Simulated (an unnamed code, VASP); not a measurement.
# What r²SCAN cost for BiSe2

The system is a crystal of composition BiSe2. A relaxation of cell and atoms at the r²SCAN+rVV10 level (6 atoms, 4×4×6 k mesh) finished in 4.6 min in the unnamed code, on 2 threads of an Arm Neoverse N1.

Starting cell: 6 atoms, space group Pnnm, edges of 6.572, 6.334 and 4.061 Å, angles of 90°, 28.18 Å³ per atom. Relaxation of cell and atoms, computed with the unnamed code. Further output: fields on a grid. Settings: plane waves to 500 eV with PAW; a 4×4×6 k mesh; no spin polarisation. r²SCAN+rVV10 took 4.6 min on 2 threads of an Arm Neoverse N1. Result: relaxed volume 28.53 Å³/atom, no gap.

The cell is the same as at the start above. Single point with forces and stress, run with VASP 6.6.1. Settings: plane waves to 500 eV with PAW (Bi_d, Se); a 4×4×6 k mesh; no spin polarisation; PBEsol. Result: no gap, pressure 0.1 GPa, largest force 0.007 eV/Å.

The r²SCAN+rVV10 run was launched with `dft run input.yaml --threads 2 --pin off --max-ram 2211MiB --backend cpu --events-out ev --progress --plain --runs-dir out`.

Times are wall-clock times, each measured once on a host shared with other jobs, which makes it rough. The unnamed code was a development build of December 2026, and later builds may differ in speed. The results hold for the settings shown, and need not be converged.
